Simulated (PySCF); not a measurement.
# The cost of calculations on C4H10GeO

C4H10GeO (SMILES C=[C](C)[GeH2][O]C) has 16 atoms, and is taken here as neutral and with spin multiplicity 1. An NMR calculation at the PBE0/pcSseg-1 level (176 basis functions) needed 48 s in PySCF, on 1 thread of an Arm Neoverse N1. Every run below took under a minute.

Neighbour distances include: Ge–O 1.77 Å, Ge–C 1.96 Å, C–O 1.41 Å, C–C 1.32 to 1.49 Å. NMR calculations, run with PySCF 2.14.0 (with in-house routines). Settings: density fitting.
- LDA (3-21G, 87 functions; continuum solvent, cyclohexane): 8.5 s on 1 thread of an Arm Neoverse N1; mean C shielding 124.4 ppm, mean H shielding 28.19 ppm, HOMO–LUMO gap 4.60 eV
- HSE06 (cc-pVDZ, 147 functions; continuum solvent, water): 27 s on 1 thread of an Intel Xeon Platinum 8488C (Sapphire Rapids); mean C shielding 110.3 ppm, mean H shielding 27.72 ppm, HOMO–LUMO gap 6.69 eV
- PBE0 (pcSseg-1, 176 functions; also field gradients and fields on a grid): 48 s on 1 thread of an Arm Neoverse N1; mean C shielding 94.2 ppm, mean H shielding 27.72 ppm, HOMO–LUMO gap 7.43 eV

No ratio to LDA/3-21G is drawn for HSE06/cc-pVDZ or PBE0/pcSseg-1, since the runs differ in hardware or settings.

Times are wall-clock times, each measured once on a host shared with other jobs, which makes it rough. Results belong to these settings; their convergence is not shown here.
